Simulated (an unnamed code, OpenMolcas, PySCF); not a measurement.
# How long does CCSD(T) take for C4H4O2?

C4H4O2 (SMILES C=C1CC(=O)O1) has 10 atoms, and is taken here as neutral and with spin multiplicity 1. A run at the CCSD(T)/def2-TZVPP level (242 basis functions) took 2.9 min in the unnamed code, on 4 threads of an Arm Neoverse V1.

Neighbour distances: C–O 1.18 to 1.40 Å, C–C 1.31 to 1.52 Å, C–H 1.08 to 1.09 Å. Single points, run with the unnamed code. Each run used 4 threads of an Arm Neoverse V1.

| Method | Basis | Energy (hartree) | Correlation energy (hartree) | HOMO–LUMO gap (eV) | Dipole (D) | Wall time | Notes |
| --- | --- | --- | --- | --- | --- | --- | --- |
| LDA | def2-TZVPP (242 functions) | −302.88299 | – | 5.00 | – | 1.1 s |  |
| revPBE-D4 | def2-TZVPP (242 functions) | −305.30768 | – | 5.08 | – | 1.9 s |  |
| B97M-V | def2-TZVPP (242 functions) | −305.32781 | – | 5.66 | – | 8.0 s |  |
| r²SCAN-D4 | def2-TZVPP (242 functions) | −305.20494 | – | 5.54 | 3.43 | 4.7 s | also forces |
| HSE06-D4 | def2-TZVPP (242 functions) | −305.01240 | – | 6.60 | – | 2.7 s |  |
| LC-ωPBE | def2-TZVPP (242 functions) | −305.16602 | – | 12.58 | – | 2.3 s |  |
| PBE0-D4 | def2-TZVPP (242 functions) | −305.02792 | – | 7.40 | – | 2.5 s |  |
| B2PLYP | def2-TZVPP (242 functions) | −305.13283 | – | – | – | 5.5 s | 6 frozen orbitals |
| MP2 | def2-QZVPP (462 functions) | −304.78675 | −1.16319 | – | – | 22 s | 6 frozen orbitals |
| RPA@PBE | def2-TZVPP (242 functions) | −305.23699 | −1.69576 | – | – | 6.0 s | 6 frozen orbitals |
| CCSD(T) | def2-TZVPP (242 functions) | −304.76695 | −1.15652 | – | – | 2.9 min | 6 frozen orbitals |

At the same numerical settings on the same kind of machine, B2PLYP/def2-TZVPP took about 4.8 times as long as LDA/def2-TZVPP, RPA@PBE/def2-TZVPP about 5.2 times and CCSD(T)/def2-TZVPP about 150 times. No ratio to LDA/def2-TZVPP is drawn for r²SCAN-D4/def2-TZVPP or MP2/def2-QZVPP, since the runs differ in settings.

Another geometry was used too. Neighbour distances: C–O 1.18 to 1.41 Å, C–C 1.32 to 1.53 Å, C–H 1.08 to 1.09 Å. Single points, computed with PySCF 2.14.0. Settings: density fitting. Hardware for each run: 4 threads of an Intel Xeon Platinum 8259CL (Cascade Lake).

| Method | Basis | Energy (hartree) | Correlation energy (hartree) | HOMO–LUMO gap (eV) | Dipole (D) | Notes |
| --- | --- | --- | --- | --- | --- | --- |
| PBE-D4 | def2-TZVPP (242 functions) | −305.02530 | – | 5.04 | 3.33 |  |
| r²SCAN-D4 | def2-TZVPP (242 functions) | −305.20522 | – | 5.52 | 3.46 |  |
| PBE0-D4 | def2-TZVPP (242 functions) | −305.02772 | – | 7.38 | 3.54 |  |
| B2PLYP | def2-TZVPP (242 functions) | −305.13303 | – | – | – | 6 frozen orbitals |
| MP2 | cc-pVTZ (236 functions) | −304.68831 | −1.09116 | – | – | 6 frozen orbitals |
| CCSD(T) | cc-pVDZ (104 functions) | −304.45739 | −0.94816 | – | – | 6 frozen orbitals |

Another geometry was used too. Neighbour distances: C–O 1.18 to 1.40 Å, C–C 1.31 to 1.52 Å, C–H 1.07 to 1.09 Å. Single points, run with OpenMolcas 26.06. Settings: aug-pcseg-1 (174 functions).

| Method | Energy (hartree) | Correlation energy (hartree) | HOMO–LUMO gap (eV) | Dipole (D) | Hardware | Notes |
| --- | --- | --- | --- | --- | --- | --- |
| RPBE | −305.21374 | – | 5.13 | 3.36 | 1 thread, Arm Neoverse V2 | RICD fitting |
| MP2 | −304.33445 | −0.91011 | – | – | 1 thread, Intel Xeon Platinum 8375C (Ice Lake) | 6 frozen orbitals |

The CCSD(T)/def2-TZVPP run was launched with `dft run in.yaml --threads 4 --pin off --events-out ev --progress --plain --max-ram 10444MiB`.

Each time is the wall time of a single run on a shared host, where other jobs can slow it. The unnamed code was a development build of December 2026, and later builds may differ in speed. Unless noted, its times include a search for a lower state from other starts. The results hold for the settings shown, and need not be converged.
